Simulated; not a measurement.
# CH6ClNSi2 at 14 levels of theory: results, times and hardware

CH6ClNSi2 (SMILES [SiH3]N=C([SiH3])Cl) has 11 atoms, and is taken here as neutral and with spin multiplicity 1. A run at the CCSD(T)/def2-TZVPP level (272 basis functions) finished in 2.1 min, on 4 threads of an AMD EPYC 7B13 (Zen 3). Every run below took under five minutes.

Neighbour distances include: C–Cl 1.81 Å, Si–N 1.73 Å, Si–C 1.90 Å, C–N 1.23 Å. Single points, computed with an electronic-structure code. Hardware for each run: 4 threads of an AMD EPYC 7B13 (Zen 3).

| Method | Basis | Energy (hartree) | Correlation energy (hartree) | HOMO–LUMO gap (eV) | Dipole (D) | Wall time | Notes |
| --- | --- | --- | --- | --- | --- | --- | --- |
| LDA | def2-TZVPP (272 functions) | −1131.06243 | – | 3.55 | – | 1.4 s |  |
| BLYP-D4 | def2-TZVPP (272 functions) | −1135.69091 | – | 3.65 | – | 2.0 s |  |
| B97M-V | def2-TZVPP (272 functions) | −1135.43426 | – | 4.16 | – | 7.0 s |  |
| r²SCAN-D4 | def2-TZVPP (272 functions) | −1135.57479 | – | 4.00 | 2.17 | 4.4 s | also forces |
| CAM-B3LYP-D4 | def2-TZVPP (272 functions) | −1135.69776 | – | 8.36 | – | 3.8 s |  |
| HSE06-D4 | def2-TZVPP (272 functions) | −1135.17968 | – | 5.06 | – | 3.7 s |  |
| PBE0-D4 | def2-TZVPP (272 functions) | −1135.20633 | – | 5.84 | – | 3.4 s |  |
| B2PLYP | def2-TZVPP (272 functions) | −1135.25985 | – | – | – | 6.0 s | 17 frozen orbitals |
| MP2 | def2-QZVPP (504 functions) | −1134.13320 | −0.85953 | – | – | 22 s | 17 frozen orbitals |
| RPA@PBE | def2-TZVPP (272 functions) | −1134.54553 | −1.38203 | – | – | 4.6 s | 17 frozen orbitals |
| CCSD(T) | def2-TZVPP (272 functions) | −1134.13285 | −0.89456 | – | – | 2.1 min | 17 frozen orbitals |

With matching settings and hardware, B2PLYP/def2-TZVPP took about 4.4 times as long as LDA/def2-TZVPP, RPA@PBE/def2-TZVPP about 3.4 times and CCSD(T)/def2-TZVPP about 93 times. No ratio to LDA/def2-TZVPP is drawn for r²SCAN-D4/def2-TZVPP or MP2/def2-QZVPP, since the runs differ in settings.

Neighbour distances at the start include: C–Cl 1.75 Å, Si–N 1.72 Å, Si–C 1.92 Å, C–N 1.27 Å. Geometry optimisations, computed with an electronic-structure code.

| Method | Basis | Energy (hartree) | Dipole (D) | Wall time | Hardware | Notes |
| --- | --- | --- | --- | --- | --- | --- |
| PBE-D4 | def2-SVP (112 functions) | −1134.63480 | 2.06 | 23 s | 4 threads, AMD EPYC 7B13 (Zen 3) |  |
| r²SCAN | def2-SVP (112 functions) | −1135.10034 | 2.33 | 75 s | 2 threads, Intel Xeon Platinum 8488C (Sapphire Rapids) |  |
| PBE0 | STO-3G (43 functions) | −1122.26084 | 4.45 | 23 s | 1 thread, Intel Xeon 6975P-C (Granite Rapids) | no search from other starts |

No ratio to PBE-D4/def2-SVP is drawn for r²SCAN/def2-SVP or PBE0/STO-3G, since the runs differ in hardware and settings.

The CCSD(T)/def2-TZVPP run was launched with `dft run in.yaml --threads 4 --pin off --events-out ev --progress --plain --max-ram 10444MiB`.

Each time is the wall time of a single run on a shared host, where other jobs can slow it. The times of the program are those of a development build of December 2026. Unless noted, its times include a search for a lower state from other starts. Results belong to these settings; their convergence is not shown here.
